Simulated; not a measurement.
# The cost of calculations on ScSe

The system is a crystal of composition ScSe. A relaxation of cell and atoms at the r²SCAN level (2 atoms, 18×18×18 k mesh) took 71 s, on 1 thread of an Arm Neoverse V1. Every run below took under five minutes.

Starting cell: 2 atoms, space group Fm-3m, edges of 3.866 Å, angles of 60°, 20.43 Å³ per atom. Relaxations of cell and atoms, computed with an electronic-structure code. Settings: an 18×18×18 k mesh; no spin polarisation. Each run used 1 thread of an Arm Neoverse V1.

| Method | Basis | Relaxed volume (Å³/atom) | Gap (eV) | Wall time |
| --- | --- | --- | --- | --- |
| PBE | PAW, 420 eV | 20.53 | none | 34 s |
| r²SCAN | PAW, 500 eV | 20.35 | none | 71 s |

No cost ratio is given, since the runs differ in settings.

The r²SCAN run was launched with `dft run input.yaml --threads 1 --pin off --max-ram 2560MiB --backend cpu --events-out ev --progress --plain --runs-dir out`.

Times are wall-clock times, each measured once on a shared host, where other jobs can slow it. The program was a development build of December 2026, and later builds may differ in speed. Results belong to these settings; their convergence is not shown here.
